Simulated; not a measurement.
# SnC at 2 levels of theory: results, times and hardware

The system is a periodic cell of composition SnC. A run at the HSE06 level (64 atoms, 1×1×1 k mesh) finished in 56 s, on one NVIDIA H100 GPU and 4 threads of an AMD EPYC 7R13 (Zen 3). Every run below took under a minute.

Cell: 64 atoms, space group F-43m, edges of 10.068 Å, angles of 90°, 15.95 Å³ per atom. Single points with forces, populations and analysis of states, computed with an electronic-structure code. Settings: a 1×1×1 k mesh; no spin polarisation. Each run used one NVIDIA H100 GPU and 4 threads of an AMD EPYC 7R13 (Zen 3).

| Method | Basis | Gap (eV) | Wall time |
| --- | --- | --- | --- |
| r²SCAN | PAW, 500 eV | 1.01 | 12 s |
| HSE06 | PAW, 420 eV | 1.67 | 56 s |

No cost ratio is given, since the runs differ in settings.

The HSE06 run was launched with `dft run in.yaml --threads 4 --pin off --max-ram 61750MiB --runs-dir r --events-out ev --progress --plain --backend cuda --devices 0, --max-vram 37GiB`.

Times are wall-clock times, each measured once on a shared host, where other jobs can slow it. Other jobs may have used the GPU too. The times of the program are those of a development build of December 2026. Gaps are read on the k mesh, which can miss the band edges. Results belong to these settings; their convergence is not shown here.
